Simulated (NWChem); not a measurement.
# What HF and PBE0 cost for CH3N2OSi

CH3N2OSi (SMILES N#C[SiH]([NH])O) has 8 atoms, and is taken here as neutral and with spin multiplicity 2. A run at the PBE0/def2-SVP level (89 basis functions) took 1.8 min in NWChem, on 1 thread of an Intel Xeon Platinum 8259CL (Cascade Lake).

Neighbour distances include: Si–O 1.63 Å, Si–N 1.67 Å, Si–C 1.91 Å, C–N 1.14 Å. Single points with forces, run with NWChem 7.3.0. Settings: unrestricted.
- HF (def2-SVP, 89 functions): 48 s on 1 thread of an Intel Xeon Platinum 8259CL (Cascade Lake); energy −512.05694 hartree, dipole 5.39 D
- B3LYP (6-31G*, 80 functions): 69 s on 1 thread of an Intel Xeon Platinum 8559C (Emerald Rapids); energy −514.09168 hartree, dipole 4.94 D
- PBE0 (def2-SVP, 89 functions): 1.8 min on 1 thread of an Intel Xeon Platinum 8259CL (Cascade Lake); energy −513.46237 hartree, dipole 4.93 D

No ratio to HF/def2-SVP is drawn for B3LYP/6-31G* or PBE0/def2-SVP, since the runs differ in hardware or settings.

The PBE0/def2-SVP run was launched with `nwchem nw.nw > nw.out`.

Each time is the wall time of a single run on a host shared with other jobs, which makes it rough. The results hold for the settings shown, and need not be converged.
